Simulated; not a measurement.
C4H6O3S at 3 levels of theory: results, times and hardware

C4H6O3S (SMILES O=CC1OCOCS1) has 14 atoms, and is taken here as neutral and with spin multiplicity 1. A run at the CCSD(T)/def2-SVP level (146 basis functions) took 47 s, on 4 threads of an Arm Neoverse V1. Every run below took under a minute.

Neighbour distances: C–S 1.85 to 1.89 Å, C–O 1.22 to 1.43 Å, C–C 1.52 Å, C–H 1.11 to 1.13 Å. Single points, run with an electronic-structure code. Each run used 4 threads of an Arm Neoverse V1.

Method   Basis                       Energy (hartree)  Correlation energy (hartree)  Wall time  Notes
MP2      def2-TZVPP (343 functions)  −778.72221        −1.52737                      14 s       12 frozen orbitals
CCSD(T)  def2-SVP (146 functions)    −777.91741        −1.30993                      47 s       12 frozen orbitals

No ratio is drawn from the two times, since the runs differ in settings.

Another geometry was used too. Neighbour distances: C–S 1.84 to 1.86 Å, C–O 1.19 to 1.40 Å, C–C 1.51 Å, C–H 1.09 to 1.11 Å. Single point, computed with an electronic-structure code. Settings: def2-SVP (146 functions); no search from other starts. r²SCAN-D4 took 2.3 s on 4 threads of an Arm Neoverse V1. Result: energy −779.21397 hartree.

The CCSD(T)/def2-SVP run was launched with:
    dft run input.yaml --threads 4 --pin off --max-ram 7830MiB --events-out events.jsonl --progress --plain --runs-dir runs

Each time is the wall time of a single run on a host shared with other jobs, which makes it rough. The times of the program are those of a development build of December 2026. Unless noted, its times include a search for a lower state from other starts. Results belong to these settings; their convergence is not shown here.
